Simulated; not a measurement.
# How long does BHLYP take for CH3GaO2?

CH3GaO2 has 7 atoms, and is taken here as neutral and with spin multiplicity 3, which need not be its ground state. A run at the BHLYP/STO-3G level (36 basis functions) finished in 2.0 s, on 2 threads of an Intel Xeon Platinum 8581C (Emerald Rapids).

Neighbour distances: Ga–O 1.82 Å, C–O 1.20 Å, O–H 0.96 Å, C–H 1.10 to 1.11 Å. No bond of normal length joins GaHO and CH2O, which come within 2.71 Å. Single point with forces, computed with an electronic-structure code. Settings: STO-3G (36 functions); unrestricted; no search from other starts. BHLYP took 2.0 s on 2 threads of an Intel Xeon Platinum 8581C (Emerald Rapids). Result: energy −2089.90706 hartree, dipole 3.61 D.

Another geometry was used too. Neighbour distances: Ga–O 1.79 Å, C–O 1.08 Å, O–H 0.63 Å. No bond of normal length joins GaHO, CO, H and H, which come within 1.38 Å. The geometry need not be a minimum. Single point with forces, computed with an electronic-structure code. Settings: pcseg-2 (175 functions); restricted open-shell. revPBE-D3(BJ) took 13 s on 2 threads of an Intel Xeon Platinum 8581C (Emerald Rapids). Result: energy −2114.68918 hartree, dipole 1.39 D.

The BHLYP/STO-3G run was launched with `dft run in.yaml --threads 2 --pin off --events-out ev --progress --plain --max-ram 4352MiB`.

Each time is the wall time of a single run on a host shared with other jobs, which makes it rough. The times of the program are those of a development build of December 2026. Unless noted, its times include a search for a lower state from other starts. The results hold for the settings shown, and need not be converged.
